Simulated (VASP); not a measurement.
SiC: results and run times by method

The system is a periodic cell of composition SiC. A run at the r²SCAN level (16 atoms, 2×2×2 shifted k mesh) took 2.1 min in VASP, with 1 MPI rank on an AMD EPYC 7R43 (Zen 3). Every run below took under five minutes.

Cell: 16 atoms, space group P1, edges of 6.157, 5.332 and 5.044 Å, angles of 90°, 10.35 Å³ per atom. Single points with forces and stress, run with VASP 6.6.1. Settings: plane waves to 520 eV with PAW (C, Si); a 2×2×2 shifted k mesh; no spin polarisation. Each one ran with 1 MPI rank on an AMD EPYC 7R43 (Zen 3).

Method  Gap (eV)  Pressure (GPa)  Largest force (eV/Å)  Wall time  Notes
PBEsol  4.06      1.5             4.669                 54 s       also fields on a grid
r²SCAN  4.63      0.9             4.815                 2.1 min

No cost ratio is given, since the runs differ in settings. The gap is 0.57 eV wider with r²SCAN than with PBEsol. The forces show that the atoms are well away from equilibrium. The time of r²SCAN includes a first step with PBE, which took 31 s. A busy host probably lengthened the run of PBEsol.

Each step of the r²SCAN run was launched with:
    mpirun -np 1 vasp_std > vasp.out

Times are wall-clock times, each measured once on a host shared with other jobs, which makes it rough. Gaps are read on the k mesh, which can miss the band edges. The results hold for the settings shown, and need not be converged.
